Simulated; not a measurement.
C4H14CuO2S2: results and run times by method

C4H14CuO2S2 has 23 atoms, and is taken here with a charge of −1 and with spin multiplicity 1. A run at the PBE0-D4/def2-TZVP level (389 basis functions) needed 7.0 s, on one NVIDIA H100 GPU and 2 threads of an AMD EPYC 7R13 (Zen 3). Every run below took under ten seconds.

Neighbour distances include: Cu–S 2.50 Å, Cu–O 1.87 Å, C–S 1.82 Å, O–H 0.97 Å. Single points, run with an electronic-structure code. Settings: def2-TZVP (389 functions); no search from other starts. Each run used one NVIDIA H100 GPU and 2 threads of an AMD EPYC 7R13 (Zen 3).

Method   Energy (hartree)  HOMO–LUMO gap (eV)  Wall time  Notes
PBE-D4   −2747.47273       1.50                7.5 s      started from an earlier run
LC-ωPBE  −2747.79824       7.58                8.5 s      started from an earlier run
PBE0-D4  −2747.54567       3.41                7.0 s

No ratio to PBE-D4 is drawn for LC-ωPBE or PBE0-D4, because of different settings or a start from an earlier run. The highest filled level lies above zero in at least one run, where the extra charge is then held only by the finite basis.

The PBE0-D4 run was launched with:
    dft run in.yaml --threads 2 --pin off --events-out ev --progress --plain --max-ram 32768MiB --backend cuda --devices 0, --max-vram 18GiB

Times are wall-clock times, each measured once on a host shared with other jobs, which makes it rough. Other jobs may have used the GPU too. The times of the program are those of a development build of December 2026. The results hold for the settings shown, and need not be converged.
